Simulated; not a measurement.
# The cost of calculations on AlC64

The system is a supercell of composition AlC64 with a charge of +2 per cell. A run at the HSE06 level (65 atoms, 1×1×1 shifted k mesh) finished in 39 s, on one NVIDIA H100 GPU and 4 threads of an AMD EPYC 7R13 (Zen 3). Every run below took under a minute.

Cell: 65 atoms, edges of 7.108 Å, angles of 90°, 5.52 Å³ per atom. Single point with forces, populations, fields on a grid and analysis of states, computed with an electronic-structure code. Settings: plane waves to 420 eV with PAW; a 1×1×1 shifted k mesh; spin-polarised; symmetry off. HSE06 took 39 s on one NVIDIA H100 GPU and 4 threads of an AMD EPYC 7R13 (Zen 3). Result: largest force 0.255 eV/Å.

At one k point in this cell, the results of HSE06 may be off.

Starting cell: 65 atoms, edges of 7.108 Å, angles of 90°, 5.52 Å³ per atom. Its atoms' positions may differ from those above. Relaxation of the atoms, run with an electronic-structure code. Further output: populations. Settings: plane waves to 420 eV with PAW; a 1×1×1 shifted k mesh; spin-polarised; symmetry off. PBEsol took 21 s on one NVIDIA GB300 GPU and 8 threads of an Arm Neoverse V2. Result: gap 0.77 eV, net moment 1.00 μB.

The HSE06 run was launched with `dft run in.yaml --threads 4 --pin off --max-ram 42750MiB --runs-dir r --events-out ev --progress --plain --backend cuda --devices 0, --max-vram 37GiB`.

Times are wall-clock times, each measured once on a shared host, where other jobs can slow it. Other jobs may have used the GPU too. The times of the program are those of a development build of December 2026. With spin, its times can include a search for a lower state. Gaps lie between the cell's highest filled and lowest empty level on the k mesh. The 1×1×1 mesh is coarse, and a denser one would cost more. The results hold for the settings shown, and need not be converged.
